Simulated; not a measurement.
COSi at 12 levels of theory: results, times and hardware

COSi has 3 atoms, and is taken here with a charge of +1 and with spin multiplicity 4, which need not be its ground state. A run at the CCSD(T)/def2-QZVPP level (184 basis functions) needed 37 s, on 4 threads of an Arm Neoverse V2.

Neighbour distances: Si–O 1.51 Å, Si–C 1.84 Å. Single points, computed with an electronic-structure code.

Method    Basis                       Energy (hartree)  Correlation energy (hartree)  Wall time  Hardware                                            Notes
LDA       cc-pVDZ (46 functions)      −400.17871        –                             1.0 s      1 thread, Arm Neoverse V2                           unrestricted
PBE       cc-pVDZ (46 functions)      −401.97176        –                             2.1 s      1 thread, Arm Neoverse V2                           unrestricted
r²SCAN    cc-pVDZ (46 functions)      −402.16459        –                             3.0 s      1 thread, Arm Neoverse V2                           unrestricted
HF        cc-pVDZ (46 functions)      −401.15591        –                             0.84 s     1 thread, Arm Neoverse V2                           unrestricted
B3LYP     cc-pVDZ (46 functions)      −402.24891        –                             1.4 s      1 thread, Arm Neoverse V2                           unrestricted
PBE0      cc-pVDZ (46 functions)      −401.98615        –                             1.4 s      1 thread, Arm Neoverse V2                           unrestricted
ωB97M-V   cc-pVDZ (46 functions)      −402.18799        –                             6.0 s      1 thread, Arm Neoverse V2                           unrestricted
B2PLYP    cc-pVDZ (46 functions)      −402.02247        –                             2.5 s      1 thread, Arm Neoverse V2                           7 frozen orbitals; unrestricted
MP2       cc-pVDZ (46 functions)      −401.49273        −0.33885                      2.1 s      1 thread, Arm Neoverse V2                           no frozen orbitals; restricted open-shell
RPA@PBE   cc-pVDZ (46 functions)      −401.65106        −0.54372                      3.2 s      1 thread, Arm Neoverse V2                           7 frozen orbitals; unrestricted
CCSD(T)   cc-pVDZ (46 functions)      −401.50933        −0.35342                      7.5 s      1 thread, Arm Neoverse V2                           7 frozen orbitals; unrestricted
CCSD(T)   def2-TZVPP (104 functions)  −401.64396        −0.42783                      6.5 s      1 × NVIDIA H100 + 2 threads, AMD EPYC 7R13 (Zen 3)  7 frozen orbitals; unrestricted
CCSD(T)   def2-QZVPP (184 functions)  −401.68429        −0.45501                      37 s       4 threads, Arm Neoverse V2                          7 frozen orbitals; unrestricted
CCSDT(Q)  cc-pVDZ (46 functions)      −401.51389        −0.35797                      44 s       1 thread, Arm Neoverse V2                           7 frozen orbitals; unrestricted

No ratio to PBE/cc-pVDZ is drawn for the higher levels, because of different hardware or settings or searches for a lower state. CCSDT(Q)/cc-pVDZ lies 4.56 millihartree below CCSD(T)/cc-pVDZ.

The CCSD(T)/def2-QZVPP run was launched with:
    dft run in.yaml --threads 4 --pin off --events-out ev --progress --plain --max-ram 9574MiB

Times are wall-clock times, each measured once on a shared host, where other jobs can slow it. Other jobs may have used the GPU too. The times of the program are those of a development build of December 2026. Unless noted, its times include a search for a lower state from other starts. The results hold for the settings shown, and need not be converged.
